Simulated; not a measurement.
# How long does CCSD(T) take for C4H4FN?

C4H4FN (SMILES N#CC1CC1F) has 10 atoms, and is taken here as neutral and with spin multiplicity 1. A run at the CCSD(T)/def2-SVP level (104 basis functions) took 14 s, on 2 threads of an Intel Xeon Platinum 8259CL (Cascade Lake). Every run below took under a minute.

Neighbour distances: C–F 1.35 Å, C–N 1.16 Å, C–C 1.44 to 1.53 Å, C–H 1.09 to 1.10 Å. Single points, run with an electronic-structure code. Hardware for each run: 2 threads of an Intel Xeon Platinum 8259CL (Cascade Lake).
- MP2 (def2-TZVPP, 242 functions; 6 frozen orbitals): 11 s; energy −308.82904 hartree, correlation energy −1.07315 hartree
- CCSD(T) (def2-SVP, 104 functions; 6 frozen orbitals): 14 s; energy −308.32480 hartree, correlation energy −0.92800 hartree

No ratio is drawn from the two times, since the runs differ in settings.

Another geometry was used too. Neighbour distances: C–F 1.36 Å, C–N 1.14 Å, C–C 1.42 to 1.52 Å, C–H 1.08 Å. Single point, computed with an electronic-structure code. Settings: def2-SVP (104 functions); no search from other starts. r²SCAN-D4 took 1.9 s on 2 threads of an Intel Xeon Platinum 8259CL (Cascade Lake). Result: energy −308.96487 hartree, HOMO–LUMO gap 7.39 eV.

The CCSD(T)/def2-SVP run was launched with `dft run input.yaml --threads 2 --pin off --max-ram 5220MiB --events-out events.jsonl --progress --plain --runs-dir runs`.

Times are wall-clock times, each measured once on a shared host, where other jobs can slow it. The times of the program are those of a development build of December 2026. Unless noted, its times include a search for a lower state from other starts. The results hold for the settings shown, and need not be converged.
